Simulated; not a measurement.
# How long does CCSD(T) take for CH4InS?

CH4InS (SMILES [CH3][In][SH]) has 7 atoms, and is taken here as neutral and with spin multiplicity 2. A run at the CCSD(T)/def2-SVPD level (111 basis functions) took 3.3 min, on 1 thread of an Arm Neoverse V2. Every run below took under five minutes.

Neighbour distances: In–S 2.44 Å, In–C 2.20 Å, S–H 1.35 Å, C–H 1.09 Å. Single points, computed with an electronic-structure code. Settings: def2-SVPD (111 functions); unrestricted; core potential. Each run used 1 thread of an Arm Neoverse V2.

| Method | Energy (hartree) | Correlation energy (hartree) | Wall time | Notes |
| --- | --- | --- | --- | --- |
| PBE | −628.46202 | – | 14 s |  |
| SVWN5 | −626.61730 | – | 8.7 s |  |
| r²SCAN | −628.71070 | – | 35 s |  |
| HF | −626.80192 | – | 7.2 s |  |
| MP2 | −627.17485 | −0.37293 | 7.5 s | 10 frozen orbitals |
| CCSD(T) | −627.23059 | −0.42867 | 3.3 min | 10 frozen orbitals |

No ratio to PBE is drawn for r²SCAN, MP2 or CCSD(T), because of different settings or searches for a lower state. MP2 gives 87 % of the correlation energy of CCSD(T).

The CCSD(T) run was launched with `dft run molecule.yaml --threads 1 --pin off --max-ram 2610MiB --events-out events.jsonl --progress --plain --runs-dir runs`.

Each time is the wall time of a single run on a shared host, where other jobs can slow it. The program was a development build of December 2026, and later builds may differ in speed. Unless noted, its times include a search for a lower state from other starts. The results hold for the settings shown, and need not be converged.
